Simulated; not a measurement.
Ga33P32: results and run times by method

The system is a supercell of composition Ga33P32. A run at the HSE06 level (65 atoms, 1×1×1 shifted k mesh) needed 2.5 min, on one NVIDIA H100 GPU and 4 threads of an AMD EPYC 7R13 (Zen 3).

Cell: 65 atoms, edges of 10.877 Å, angles of 90°, 19.80 Å³ per atom. Single point with forces, populations and analysis of states, computed with an electronic-structure code. Settings: plane waves to 420 eV with PAW; a 1×1×1 shifted k mesh; spin-polarised; symmetry off. HSE06 took 2.5 min on one NVIDIA H100 GPU and 4 threads of an AMD EPYC 7R13 (Zen 3). Result: largest force 0.122 eV/Å.

At one k point in this cell, the results of HSE06 may be off.

Starting cell: 65 atoms, edges of 10.877 Å, angles of 90°, 19.80 Å³ per atom. Its atoms' positions may differ from those above. Relaxation of the atoms, run with an electronic-structure code. Further output: populations and fields on a grid. Settings: plane waves to 420 eV with PAW; a 1×1×1 shifted k mesh; spin-polarised; symmetry off. PBEsol took 31 s on one NVIDIA H100 GPU and 4 threads of an AMD EPYC 7R13 (Zen 3). Result: gap 0.05 eV, net moment 0.88 μB.

The HSE06 run was launched with:
    dft run in.yaml --threads 4 --pin off --max-ram 61750MiB --runs-dir r --events-out ev --progress --plain --backend cuda --devices 0, --max-vram 37GiB

Times are wall-clock times, each measured once on a host shared with other jobs, which makes it rough. Other jobs may have used the GPU too. The program was a development build of December 2026, and later builds may differ in speed. With spin, its times can include a search for a lower state. Gaps lie between the cell's highest filled and lowest empty level on the k mesh. The results hold for the settings shown, and need not be converged.
